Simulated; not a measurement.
# CH3MgSi: results and run times by method

CH3MgSi has 6 atoms, and is taken here with a charge of +1 and with spin multiplicity 1. A geometry optimisation at the PBE0-D4/def2-TZVP level (118 basis functions) finished in 26 s, on 2 threads of an Intel Xeon 6975P-C (Granite Rapids). Every run below took under a minute.

Neighbour distances at the start: Si–C 1.87 Å, Mg–C 2.14 Å, Si–H 1.54 Å, C–H 1.11 to 1.13 Å. Geometry optimisation, run with an electronic-structure code. Settings: def2-TZVP (118 functions). PBE0-D4 took 26 s on 2 threads of an Intel Xeon 6975P-C (Granite Rapids). Result: energy −528.89963 hartree.

Neighbour distances at the start: Si–C 1.75 Å, Mg–C 2.22 Å, Si–H 1.42 Å, C–H 1.10 Å. Geometry optimisation, run with an electronic-structure code. Settings: def2-SVP (65 functions). PBE-D4 took 7.0 s on 2 threads of an Intel Xeon 6975P-C (Granite Rapids). Result: energy −528.62810 hartree.

The PBE0-D4/def2-TZVP run was launched with `dft run in.yaml --threads 2 --pin off --events-out ev --progress --plain --max-ram 4352MiB`.

Times are wall-clock times, each measured once on a shared host, where other jobs can slow it. The times of the program are those of a development build of December 2026. Unless noted, its times include a search for a lower state from other starts. Results belong to these settings; their convergence is not shown here.
